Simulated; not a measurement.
# What PBE and CCSD(T) cost for SiH3S2O

SiH3S2O (SMILES [OH+]1S[SiH2]S1) has 7 atoms, and is taken here with a charge of +1 and with spin multiplicity 1. A run at the CCSD(T)/def2-TZVPP level (199 basis functions) finished in 52 s, on 2 threads of an Intel Xeon Platinum 8175M (Skylake). Every run below took under a minute.

Neighbour distances: Si–S 2.19 Å, S–O 1.78 Å, Si–H 1.47 Å, O–H 0.98 Å. Single points, run with an electronic-structure code. Settings: def2-TZVPP (199 functions). Each one ran with 2 threads of an Intel Xeon Platinum 8175M (Skylake).
- PBE-D4: 2.7 s; energy −1162.07075 hartree
- r²SCAN-D4: 5.0 s; energy −1162.50785 hartree
- B3LYP-D4: 4.2 s; energy −1162.69300 hartree
- PBE0-D4: 4.2 s; energy −1162.15490 hartree, HOMO–LUMO gap 4.07 eV
- ωB97M-V: 10 s; energy −1162.54891 hartree
- CCSD(T) (16 frozen orbitals): 52 s; energy −1161.11029 hartree, correlation energy −0.76074 hartree

On like hardware and at like settings, r²SCAN-D4 took about 1.8 times as long as PBE-D4, ωB97M-V about 3.7 times and CCSD(T) about 19 times.

The CCSD(T) run was launched with `dft run in.yaml --threads 2 --pin off --events-out ev --progress --plain --max-ram 4352MiB`.

Each time is the wall time of a single run on a shared host, where other jobs can slow it. The program was a development build of December 2026, and later builds may differ in speed. Unless noted, its times include a search for a lower state from other starts. Results belong to these settings; their convergence is not shown here.
